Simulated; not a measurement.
Timings for Sn2Se3: PBE, CCSD(T) and more

Sn2Se3 has 5 atoms, and is taken here as neutral and with spin multiplicity 1. A run at the CCSD(T)/def2-SVP level (148 basis functions) needed 65 s, on 4 threads of an Arm Neoverse V1, building on an earlier run. Every run below took under five minutes.

Neighbour distances: Sn–Se 2.35 to 2.62 Å. Single points, computed with an electronic-structure code. Settings: no search from other starts; core potential; started from an earlier run. Each one ran with 4 threads of an Arm Neoverse V1.

Method     Basis                      Energy (hartree)  Correlation energy (hartree)  HOMO–LUMO gap (eV)  Dipole (D)  Wall time  Notes
PBE-D4     def2-TZVP (244 functions)  −7632.40179       –                             1.71                4.63        5.5 s      also forces
r²SCAN-D4  def2-TZVP (244 functions)  −7633.59529       –                             1.95                –           10 s
HF         def2-TZVP (244 functions)  −7626.42283       –                             8.04                –           13 s
BHLYP-D4   def2-TZVP (244 functions)  −7633.29736       –                             4.77                –           13 s
HSE06-D4   def2-TZVP (244 functions)  −7632.64251       –                             2.53                –           12 s
PBE0-D4    def2-TZVP (244 functions)  −7632.63450       –                             3.26                –           14 s
MP2        def2-TZVP (244 functions)  −7627.82589       −1.40300                      –                   –           13 s       35 frozen orbitals
CCSD(T)    def2-SVP (148 functions)   −7626.42859       −0.91840                      –                   –           65 s       35 frozen orbitals

No ratio to PBE-D4/def2-TZVP is drawn for the higher levels, since the runs differ in settings.

The CCSD(T)/def2-SVP run was launched with:
    dft run in.yaml --threads 4 --pin off --events-out ev --progress --plain --max-ram 4787MiB

Times are wall-clock times, each measured once on a host shared with other jobs, which makes it rough. The program was a development build of December 2026, and later builds may differ in speed. Results belong to these settings; their convergence is not shown here.
